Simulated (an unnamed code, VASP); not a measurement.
Timings for CeRh2Si2: PBEsol and more

The system is a crystal of composition CeRh2Si2.

Cell: 5 atoms, space group I4/mmm, edges of 5.815 Å, angles of 138.7°, 138.7° and 59.8°, 16.93 Å³ per atom. Single points with forces and stress, run with VASP 6.6.1. Settings: a 9×9×9 k mesh.

Method  Basis                        Gap (eV)  Pressure (GPa)  Largest force (eV/Å)  Net moment (μB)  Wall time  Hardware                           Notes
PBEsol  PAW (Ce, Rh_pv, Si), 500 eV  none      −5.0            0.179                 –                5.3 min    1 MPI rank, AMD EPYC (Zen 5)       no spin polarisation
RPBE    PAW (Ce, Rh, Si), 500 eV     none      3.3             0.460                 0.64             45 min     1 MPI rank, AMD EPYC 7R43 (Zen 3)  spin-polarised; also populations

No cost ratio is given, since the runs differ in hardware and settings.

Another cell: 5 atoms, space group I4/mmm, edges of 4.205, 4.205 and 5.687 Å, angles of 68.3°, 68.3° and 90°, 17.14 Å³ per atom. Single point with forces, stress, bands on a path, DOS, Bader charges, populations and fields on a grid, computed with the unnamed code. Settings: plane waves to 500 eV with PAW; a 6×6×6 k mesh; no spin polarisation; started from an earlier run; r²SCAN. Result: no gap, pressure −3.4 GPa, largest force 0.096 eV/Å.

The r²SCAN run was launched with:
    dft run input.yaml --threads 1 --pin off --max-ram 2560MiB --backend cpu --events-out ev --progress --plain --runs-dir out

Times are wall-clock times, each measured once on a shared host, where other jobs can slow it. The unnamed code was a development build of December 2026. Some runs may not have reached the lowest state. Results belong to these settings; their convergence is not shown here.
